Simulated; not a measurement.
# Timings for CH3AgF3P: PBE0, CCSD(T) and more

CH3AgF3P (SMILES [CH3][Ag-][P+](F)(F)F) has 9 atoms, and is taken here as neutral and with spin multiplicity 3, which need not be its ground state. A run at the CCSD(T)/def2-SVP level (120 basis functions) took 3.2 min, on 2 threads of an Arm Neoverse V2.

Neighbour distances: Ag–P 2.39 Å, Ag–C 2.21 Å, P–F 1.61 to 1.67 Å, C–H 1.09 to 1.10 Å. Single points, run with an electronic-structure code. Settings: unrestricted; core potential. Each run used 2 threads of an Arm Neoverse V2.
- MP2 (def2-TZVPP, 264 functions; 9 frozen orbitals): 20 s; energy −826.68326 hartree, correlation energy −1.74839 hartree
- CCSD(T) (def2-SVP, 120 functions; 9 frozen orbitals): 3.2 min; energy −825.52832 hartree, correlation energy −1.19755 hartree

No ratio is drawn from the two times, since the runs differ in settings.

Another geometry was used too. Neighbour distances: Ag–P 2.35 Å, Ag–C 2.08 Å, P–F 1.58 Å, C–H 1.10 Å. Single point, run with an electronic-structure code. Settings: def2-SVPD (171 functions); unrestricted; core potential. PBE0 took 53 s on 2 threads of an Arm Neoverse V2. Result: energy −826.88498 hartree.

The CCSD(T)/def2-SVP run was launched with `dft run input.yaml --threads 2 --pin off --max-ram 5220MiB --events-out events.jsonl --progress --plain --runs-dir runs`.

Times are wall-clock times, each measured once on a host shared with other jobs, which makes it rough. The times of the program are those of a development build of December 2026. Unless noted, its times include a search for a lower state from other starts. The results hold for the settings shown, and need not be converged.
